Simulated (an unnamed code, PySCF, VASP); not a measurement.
# SiH2Cl2 at 6 levels of theory: results, times and hardware

The system is SiH2Cl2 in a periodic box. A run at the G₀W₀@PBE0 level (5 atoms, 1×1×1 k mesh) finished in PySCF, on 2 threads of an Intel Xeon Platinum 8488C (Sapphire Rapids), building on an earlier run.

Cell: 5 atoms, edges of 13.006, 13.506 and 14.006 Å, angles of 90°. Single points, computed with the unnamed code. Settings: a 1×1×1 k mesh; no spin polarisation. Hardware for each run: one NVIDIA H100 GPU and 2 threads of an AMD EPYC 7R13 (Zen 3).

| Method | Basis | Gap (eV) | Largest force (eV/Å) | Wall time | Notes |
| --- | --- | --- | --- | --- | --- |
| LDA | PAW, 420 eV | 6.33 | 0.395 | 2.6 s | also forces |
| PBE | PAW, 420 eV | 6.49 | 0.025 | 2.3 s | also forces |
| r²SCAN | PAW, 500 eV | 7.27 | 0.267 | 4.3 s | also forces |
| HSE06-D3(BJ) | PAW, 420 eV | 7.93 | – | 4.5 s |  |

No ratio to PBE is drawn for r²SCAN or HSE06-D3(BJ), since the runs differ in settings. From PBE to HSE06-D3(BJ) the gap goes from 6.49 to 7.93 eV.

Another structure of this composition: 5 atoms, edges of 12.000 Å, angles of 90°. Single points, computed with PySCF 2.14.0. Settings: Gaussian basis pob-tzvp-rev2 (all-electron); a 1×1×1 k mesh; no spin polarisation; integrals read from an earlier run. Hardware for each run: 2 threads of an Intel Xeon Platinum 8488C (Sapphire Rapids).

| Method | Gap (eV) | Correlation energy (eV/atom) | Notes |
| --- | --- | --- | --- |
| RPA@PBE | – | −2.635 | 15 frozen bands |
| G₀W₀@PBE0 | 14.40 | – | 15 frozen bands |

The 14.40 eV of G₀W₀@PBE0 is a quasiparticle gap; its starting point has 9.61 eV.

Cell: 5 atoms, edges of 13.006, 13.506 and 14.006 Å, angles of 90°. Single points with forces and stress, run with VASP 6.6.1. Settings: a 1×1×1 k mesh; no spin polarisation. Each one ran with 1 MPI rank on an Intel Xeon.

| Method | Basis | Gap (eV) | Largest force (eV/Å) | Notes |
| --- | --- | --- | --- | --- |
| PBE | PAW (Cl, H, Si), 400 eV | 6.52 | 0.028 | also fields on a grid |
| r²SCAN | PAW (Cl, H, Si), 440 eV | 7.30 | 0.324 |  |
| HSE06-D3(BJ) | PAW (Cl, H, Si), 400 eV | 7.95 | 0.368 |  |

The gap is 1.43 eV wider with HSE06-D3(BJ) than with PBE.

The G₀W₀@PBE0 run was launched with `OMP_NUM_THREADS=2 python -u run.py > log`.

Each time is the wall time of a single run on a host shared with other jobs, which makes it rough. Other jobs may have used the GPU too. The times of the unnamed code are those of a development build of December 2026. Gaps lie between the cell's highest filled and lowest empty level on the k mesh. The results hold for the settings shown, and need not be converged.
